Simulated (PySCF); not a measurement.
# The cost of calculations on DyF2

DyF2 has 3 atoms, and is taken here with a charge of +1 and with spin multiplicity 1. A run at the TPSSh level (61 basis functions) needed 1.8 s in PySCF, on 2 threads of an Arm Neoverse V2, building on an earlier run. Every run below took under ten seconds.

Neighbour distances: Dy–F 1.93 Å. Single points with forces, run with PySCF 2.14.0. Settings: Dy lcecp-1-SVP with ECP55, F def2-SVP (61 functions); density fitting; 9 f electrons in the core, outside the multiplicity; started from an earlier run. Each run used 2 threads of an Arm Neoverse V2.
- PBE: 1.6 s; energy −236.33130 hartree, HOMO–LUMO gap 5.36 eV
- TPSSh: 1.8 s; energy −236.49379 hartree, HOMO–LUMO gap 6.70 eV

No cost ratio is given, because of a start from an earlier run.

The TPSSh run was launched with `OMP_NUM_THREADS=2 python run.py`.

Each time is the wall time of a single run on a host shared with other jobs, which makes it rough. The results hold for the settings shown, and need not be converged.
